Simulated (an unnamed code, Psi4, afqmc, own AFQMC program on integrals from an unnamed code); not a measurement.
# TiF4: results and run times by method

TiF4 has 5 atoms, and is taken here as neutral and with spin multiplicity 1. A run at the CCSD(T)/def2-TZVPPD level (227 basis functions) needed 3.6 s in the unnamed code, on one NVIDIA H100 GPU and 2 threads of an AMD EPYC 7R13 (Zen 3).

Neighbour distances: Ti–F 1.74 Å. The geometry need not be a minimum. Single points, computed with the unnamed code.

| Method | Basis | Energy (hartree) | Correlation energy (hartree) | HOMO–LUMO gap (eV) | Wall time | Hardware | Notes |
| --- | --- | --- | --- | --- | --- | --- | --- |
| LDA | def2-TZVPP (188 functions) | −1244.79256 | – | – | 0.50 s | 8 threads, Arm Neoverse V2 |  |
| PBE-D4 | def2-TZVPP (188 functions) | −1248.75694 | – | – | 0.70 s | 8 threads, Arm Neoverse V2 |  |
| B97M-V | def2-TZVPP (188 functions) | −1248.97361 | – | – | 2.9 s | 8 threads, Arm Neoverse V2 |  |
| r²SCAN-D4 | def2-TZVPP (188 functions) | −1249.15418 | – | – | 1.8 s | 8 threads, Arm Neoverse V2 |  |
| B3LYP-D4 | def2-TZVPP (188 functions) | −1249.34951 | – | – | 1.2 s | 8 threads, Arm Neoverse V2 |  |
| PBE0-D4 | def2-TZVPP (188 functions) | −1248.74283 | – | 9.42 | 1.0 s | 8 threads, Arm Neoverse V2 |  |
| ωB97M-V | def2-TZVPP (188 functions) | −1249.16853 | – | – | 3.3 s | 8 threads, Arm Neoverse V2 |  |
| B2PLYP | def2-TZVPP (188 functions) | −1248.96114 | – | – | 2.0 s | 8 threads, Arm Neoverse V2 | 9 frozen orbitals |
| MP2 | def2-QZVPP (321 functions) | −1248.21956 | −1.56083 | – | 4.4 s | 8 threads, Arm Neoverse V2 | 9 frozen orbitals |
| RPA@PBE | def2-TZVPP (188 functions) | −1248.63683 | −2.14834 | – | 2.1 s | 8 threads, Arm Neoverse V2 | 9 frozen orbitals |
| CCSD(T) | def2-TZVPP (188 functions) | −1248.10374 | −1.47891 | – | 17 s | 8 threads, Arm Neoverse V2 | 9 frozen orbitals |
| CCSD(T) | def2-TZVPPD (227 functions) | −1248.11600 | −1.48889 | – | 3.6 s | 1 × NVIDIA H100 + 2 threads, AMD EPYC 7R13 (Zen 3) | 9 frozen orbitals |

With matching settings and hardware, B2PLYP/def2-TZVPP took about 0.70 times as long as B97M-V/def2-TZVPP, RPA@PBE/def2-TZVPP about 0.74 times and CCSD(T)/def2-TZVPP about 5.8 times. A ratio under one can come from fewer iterations or a quieter host. No ratio to B97M-V/def2-TZVPP is drawn for MP2/def2-QZVPP or CCSD(T)/def2-TZVPPD, since the runs differ in hardware or settings.

Neighbour distances: Ti–F 1.74 Å. Single point, run with afqmc (an in-house AFQMC program). Settings: def2-SVP (87 functions); 32 correlated electrons; integrals made beforehand. AFQMC/HF (phaseless, with the HF trial state; statistical error 1.70 millihartree) result: energy −1246.93237 hartree.

The geometry is the same as just above. Single points, computed with the unnamed code. Settings: def2-TZVP (169 functions); unrestricted. Hardware for each run: one NVIDIA H100 GPU and 1 thread of an AMD EPYC 7R13 (Zen 3).

| Method | Energy (hartree) | Wall time | Notes |
| --- | --- | --- | --- |
| PBE | −1248.74990 | 12 s |  |
| r²SCAN | −1249.14863 | 7.0 s |  |
| PBE0 | −1248.73544 | 15 s |  |
| B2PLYP | −1248.86906 | 6.0 s | 13 frozen orbitals |

No ratio to PBE is drawn for r²SCAN, PBE0 or B2PLYP, because of searches for a lower state. A busy host probably lengthened these runs.

Neighbour distances: Ti–F 1.74 Å. Single points, run with Psi4 1.11. Settings: def2-SVP (87 functions).

| Method | Energy (hartree) | Correlation energy (hartree) | HOMO–LUMO gap (eV) | Notes |
| --- | --- | --- | --- | --- |
| BLYP | −1248.73305 | – | 6.23 |  |
| TPSS | −1248.78855 | – | 6.41 |  |
| HF | −1245.97990 | – | 18.81 | also forces |
| HSE06 | −1248.18251 | – | 8.32 | also forces |
| B2PLYP | −1248.21923 | – | – | 9 frozen orbitals; density fitting for correlation |
| MP2 | −1247.04834 | −1.06844 | – | 9 frozen orbitals |
| MP3 | −1247.00895 | −1.02905 | – | 9 frozen orbitals |
| CCSD(T) | −1247.07353 | −1.09364 | – | 9 frozen orbitals |

MP2 gives 98 % of the correlation energy of CCSD(T).

The CCSD(T)/def2-TZVPPD run was launched with `dft run in.yaml --threads 2 --pin off --events-out ev --progress --plain --max-ram 22528MiB --backend cuda --devices 0, --max-vram 18GiB`.

Each time is the wall time of a single run on a shared host, where other jobs can slow it. Other jobs may have used the GPU too. The times of the unnamed code are those of a development build of December 2026. Unless noted, its times include a search for a lower state from other starts. The results hold for the settings shown, and need not be converged.
